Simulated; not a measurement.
# C3H6AuN at 3 levels of theory: results, times and hardware

C3H6AuN has 11 atoms, and is taken here as neutral and with spin multiplicity 3, which need not be its ground state. A run at the PBE0-D4/def2-TZVP level (200 basis functions) needed 27 s, on 4 threads of an Arm Neoverse V1. Every run below took under a minute.

Neighbour distances include: Au–N 2.06 Å, Au–C 2.02 Å, C–N 1.16 Å, C–C 1.45 Å. Single points, computed with an electronic-structure code. Settings: def2-TZVP (200 functions); unrestricted; no search from other starts; core potential. Hardware for each run: 4 threads of an Arm Neoverse V1.
- PBE-D4 (started from an earlier run): 9.0 s; energy −308.14278 hartree
- r²SCAN-D4 (started from an earlier run): 28 s; energy −308.27374 hartree
- PBE0-D4: 27 s; energy −308.10306 hartree

No ratio to PBE-D4 is drawn for r²SCAN-D4 or PBE0-D4, because of different settings or a start from an earlier run.

The PBE0-D4 run was launched with `dft run in.yaml --threads 4 --pin off --events-out ev --progress --plain --max-ram 3916MiB`.

Each time is the wall time of a single run on a host shared with other jobs, which makes it rough. The times of the program are those of a development build of December 2026. Results belong to these settings; their convergence is not shown here.
